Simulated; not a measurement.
# Timings for C2H8BN3: PBE, CCSD(T) and more

C2H8BN3 (SMILES CB1NC1(N)N) has 14 atoms, and is taken here as neutral and with spin multiplicity 1. A run at the CCSD(T)/def2-TZVPP level (298 basis functions) finished in 14 min, on 4 threads of an Arm Neoverse V2.

Neighbour distances include: C–N 1.43 to 1.45 Å, B–N 1.36 Å, B–C 1.55 to 1.57 Å, N–H 1.01 Å. Single points, run with an electronic-structure code. Hardware for each run: 4 threads of an Arm Neoverse V2.

| Method | Basis | Energy (hartree) | Correlation energy (hartree) | HOMO–LUMO gap (eV) | Dipole (D) | Wall time | Notes |
| --- | --- | --- | --- | --- | --- | --- | --- |
| PBE-D4 | def2-TZVPP (298 functions) | −269.89902 | – | 4.57 | 1.23 | 2.6 s | also forces |
| r²SCAN-D4 | def2-TZVPP (298 functions) | −270.07742 | – | 5.16 | 1.29 | 4.9 s | also forces |
| B3LYP-D4 | def2-TZVPP (298 functions) | −270.25745 | – | 6.23 | 1.31 | 5.0 s | also forces |
| PBE0-D4 | def2-TZVPP (298 functions) | −269.92206 | – | 6.74 | – | 2.9 s |  |
| ωB97X-V | def2-TZVPP (298 functions) | −270.15311 | – | 10.82 | – | 8.0 s |  |
| B2PLYP | def2-TZVPP (298 functions) | −270.00168 | – | – | – | 6.5 s | 6 frozen orbitals |
| MP2 | def2-QZVPP (582 functions) | −269.67032 | −1.14341 | – | – | 30 s | 6 frozen orbitals |
| CCSD(T) | def2-TZVPP (298 functions) | −269.66894 | −1.15496 | – | – | 14 min | 6 frozen orbitals |

With matching settings and hardware, r²SCAN-D4/def2-TZVPP took about 1.9 times as long as PBE-D4/def2-TZVPP, and B3LYP-D4/def2-TZVPP about 1.9 times. No ratio to PBE-D4/def2-TZVPP is drawn for the other higher levels, since the runs differ in settings.

The CCSD(T)/def2-TZVPP run was launched with `dft run in.yaml --threads 4 --pin off --events-out ev --progress --plain --max-ram 10444MiB`.

Times are wall-clock times, each measured once on a shared host, where other jobs can slow it. The program was a development build of December 2026, and later builds may differ in speed. Unless noted, its times include a search for a lower state from other starts. The results hold for the settings shown, and need not be converged.
